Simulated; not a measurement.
# C6H6Co: results and run times by method

C6H6Co has 13 atoms, and is taken here with a charge of +1 and with spin multiplicity 3, which need not be its ground state. A geometry optimisation at the PBE0-D4/def2-TZVP level (267 basis functions) finished in 5.0 min, on 4 threads of an Intel Xeon at 2.7 GHz.

Neighbour distances at the start: Co–C 2.00 Å, C–C 1.27 Å, C–H 1.09 Å. Geometry optimisations, computed with an electronic-structure code. Settings: unrestricted. Each run used 4 threads of an Intel Xeon at 2.7 GHz.

| Method | Basis | Energy (hartree) | Wall time |
| --- | --- | --- | --- |
| LDA | def2-SVP (145 functions) | −1609.55931 | 24 s |
| HF | def2-SVP (145 functions) | −1611.29673 | 4.2 min |
| PBE0-D4 | def2-TZVP (267 functions) | −1614.18167 | 5.0 min |

No ratio to LDA/def2-SVP is drawn for PBE0-D4/def2-TZVP, since the runs differ in settings.

The PBE0-D4/def2-TZVP run was launched with `dft run input.yaml --threads 4 --pin off --max-ram 10240MiB --backend cpu --events-out ev --progress --plain --runs-dir out`.

Times are wall-clock times, each measured once on a host shared with other jobs, which makes it rough. The times of the program are those of a development build of December 2026. Unless noted, its times include a search for a lower state from other starts. Results belong to these settings; their convergence is not shown here.
